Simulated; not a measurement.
How long does r²SCAN take for CHGaSi2?

CHGaSi2 has 5 atoms, and is taken here as neutral and with spin multiplicity 1. A run at the r²SCAN-D4/def2-SVP level (87 basis functions) finished in 0.80 s, on 2 threads of an Intel Xeon 6975P-C (Granite Rapids). Every run below took under ten seconds.

Neighbour distances: Ga–Si 2.62 Å, Ga–C 2.13 Å, Si–C 1.76 to 1.87 Å, Si–H 1.53 Å. Single points, run with an electronic-structure code. Each one ran with 2 threads of an Intel Xeon 6975P-C (Granite Rapids).

Method     Basis                    Energy (hartree)  HOMO–LUMO gap (eV)  Wall time  Notes
r²SCAN-D4  def2-SVP (87 functions)  −2541.89702       1.86                0.80 s     no search from other starts
HF         STO-3G (42 functions)    −2509.83293       –                   0.62 s

No ratio is drawn from the two times, since the runs differ in settings.

The r²SCAN-D4/def2-SVP run was launched with:
    dft run input.yaml --threads 2 --pin off --max-ram 4350MiB --events-out events.jsonl --progress --plain --runs-dir runs

Each time is the wall time of a single run on a host shared with other jobs, which makes it rough. The times of the program are those of a development build of December 2026. Unless noted, its times include a search for a lower state from other starts. Results belong to these settings; their convergence is not shown here.
